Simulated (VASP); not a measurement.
Ru: results and run times by method

The system is a crystal of composition Ru. A relaxation of cell and atoms at the r²SCAN level (3 atoms, 6×6×4 k mesh) took 29 min in VASP, with 1 MPI rank on an AMD EPYC 7R43 (Zen 3).

Starting cell: 3 atoms, space group P3_121, edges of 3.482, 3.482 and 3.950 Å, angles of 90°, 90° and 120°, 13.82 Å³ per atom. Relaxations of cell and atoms, run with VASP 6.6.1. Settings: plane waves to 600 eV with PAW (Ru_pv); a 6×6×4 k mesh; no spin polarisation.

Method  Relaxed volume (Å³/atom)  Gap (eV)  Wall time  Hardware
PBE     15.81                     none      3.7 min    1 MPI rank, AMD EPYC 9R45 (Zen 5)
r²SCAN  15.51                     none      29 min     1 MPI rank, AMD EPYC 7R43 (Zen 3)

No cost ratio is given, since the runs differ in hardware. The cell relaxes to 15.51 Å³ per atom with r²SCAN, against 15.81 with PBE. The time of r²SCAN includes a first step with PBE, which took 19 s. A busy host probably lengthened the run of r²SCAN.

Each step of the r²SCAN run was launched with:
    mpirun -np 1 vasp_std > vasp.out

Times are wall-clock times, each measured once on a shared host, where other jobs can slow it. Results belong to these settings; their convergence is not shown here.
